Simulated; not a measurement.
The cost of calculations on C5H9GaO

C5H9GaO (SMILES CC#[C][Ga]([CH3])[O]C) has 16 atoms, and is taken here as neutral and with spin multiplicity 1. A run at the CCSD(T)/def2-SVP level (161 basis functions) needed 61 s, on 4 threads of an Arm Neoverse V1. Every run below took under five minutes.

Neighbour distances include: Ga–O 1.80 Å, Ga–C 1.92 to 1.96 Å, C–O 1.40 Å, C–C 1.22 to 1.46 Å. Single points, computed with an electronic-structure code. Hardware for each run: 4 threads of an Arm Neoverse V1.

Method   Basis                       Energy (hartree)  Correlation energy (hartree)  Wall time  Notes
MP2      def2-TZVPP (360 functions)  −2194.06759       −1.28911                      11 s       15 frozen orbitals
CCSD(T)  def2-SVP (161 functions)    −2193.38213       −1.16052                      61 s       15 frozen orbitals

No ratio is drawn from the two times, since the runs differ in settings.

Another geometry was used too. Neighbour distances include: Ga–O 1.74 Å, Ga–C 1.97 to 2.02 Å, C–O 1.41 Å, C–C 1.21 to 1.45 Å. Single point, computed with an electronic-structure code. Settings: def2-SVP (161 functions); no search from other starts. r²SCAN-D4 took 2.1 s on 4 threads of an Arm Neoverse V1. Result: energy −2195.37052 hartree.

The CCSD(T)/def2-SVP run was launched with:
    dft run input.yaml --threads 4 --pin off --max-ram 7830MiB --events-out events.jsonl --progress --plain --runs-dir runs

Each time is the wall time of a single run on a shared host, where other jobs can slow it. The program was a development build of December 2026, and later builds may differ in speed. Unless noted, its times include a search for a lower state from other starts. Results belong to these settings; their convergence is not shown here.
